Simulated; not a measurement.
# C2H5GaO2 at 11 levels of theory: results, times and hardware

C2H5GaO2 has 10 atoms, and is taken here as neutral and with spin multiplicity 1. A run at the CCSD(T)/def2-TZVPP level (242 basis functions) needed 4.3 min, on 4 threads of an Arm Neoverse V1. Every run below took under five minutes.

Neighbour distances include: Ga–O 2.09 Å, Ga–C 2.04 Å, C–O 1.22 to 1.48 Å, Ga–H 1.57 Å. Single points, run with an electronic-structure code. Each one ran with 4 threads of an Arm Neoverse V1.

| Method | Basis | Energy (hartree) | Correlation energy (hartree) | HOMO–LUMO gap (eV) | Dipole (D) | Wall time | Notes |
| --- | --- | --- | --- | --- | --- | --- | --- |
| LDA | def2-TZVPP (242 functions) | −2149.78773 | – | 4.21 | – | 1.5 s |  |
| revPBE-D4 | def2-TZVPP (242 functions) | −2154.42708 | – | 4.48 | – | 2.5 s |  |
| B97M-V | def2-TZVPP (242 functions) | −2154.20621 | – | 5.13 | – | 12 s |  |
| r²SCAN-D4 | def2-TZVPP (242 functions) | −2154.48898 | – | 4.96 | 2.97 | 6.5 s | also forces |
| HSE06-D4 | def2-TZVPP (242 functions) | −2154.09964 | – | 6.02 | – | 4.0 s |  |
| PBE0-D4 | def2-TZVPP (242 functions) | −2154.11199 | – | 6.82 | – | 3.7 s |  |
| r²SCANh-D4 | def2-TZVPP (242 functions) | −2154.46361 | – | 5.86 | – | 6.5 s |  |
| B2PLYP | def2-TZVPP (242 functions) | −2154.08288 | – | – | – | 7.0 s | 13 frozen orbitals |
| MP2 | def2-QZVPP (467 functions) | −2153.09612 | −1.32989 | – | – | 30 s | 13 frozen orbitals |
| RPA@PBE | def2-TZVPP (242 functions) | −2153.24624 | −1.61533 | – | – | 5.5 s | 13 frozen orbitals |
| CCSD(T) | def2-TZVPP (242 functions) | −2152.80227 | −1.08668 | – | – | 4.3 min | 13 frozen orbitals |

On like hardware and at like settings, B2PLYP/def2-TZVPP took about 4.7 times as long as LDA/def2-TZVPP, RPA@PBE/def2-TZVPP about 3.7 times and CCSD(T)/def2-TZVPP about 170 times. No ratio to LDA/def2-TZVPP is drawn for r²SCAN-D4/def2-TZVPP or MP2/def2-QZVPP, since the runs differ in settings.

The CCSD(T)/def2-TZVPP run was launched with `dft run in.yaml --threads 4 --pin off --events-out ev --progress --plain --max-ram 10444MiB`.

Each time is the wall time of a single run on a shared host, where other jobs can slow it. The times of the program are those of a development build of December 2026. Unless noted, its times include a search for a lower state from other starts. The results hold for the settings shown, and need not be converged.
